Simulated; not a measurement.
The cost of calculations on PtAg6

PtAg6 has 7 atoms, and is taken here with a charge of −1 and with spin multiplicity 2. A run at the RPA@PBE/def2-TZVPD level (283 basis functions) took 66 s, on 4 threads of an Arm Neoverse V1, building on an earlier run. Every run below took under five minutes.

Neighbour distances: Pt–Ag 2.73 to 2.75 Å, Ag–Ag 2.78 to 3.32 Å. Single points, run with an electronic-structure code. Settings: def2-TZVPD (283 functions); unrestricted; no search from other starts; core potential; started from an earlier run. Each run used 4 threads of an Arm Neoverse V1.

Method     Energy (hartree)  Correlation energy (hartree)  Wall time  Notes
PBE-D4     −1001.75119       –                             19 s       also forces
r²SCAN-D4  −1001.95119       –                             43 s
PBE0-D4    −1001.54021       –                             36 s
MP2        −998.74313        −3.51432                      74 s       no frozen orbitals
RPA@PBE    −999.53631        −4.49184                      66 s       no frozen orbitals

No ratio to PBE-D4 is drawn for the higher levels, since the runs differ in settings. ⟨S²⟩ of the unrestricted determinant reaches 1.10, against 0.75 for a pure spin state.

The RPA@PBE run was launched with:
    dft run in.yaml --threads 4 --pin off --events-out ev --progress --plain --max-ram 4787MiB

Each time is the wall time of a single run on a shared host, where other jobs can slow it. The times of the program are those of a development build of December 2026. The results hold for the settings shown, and need not be converged.
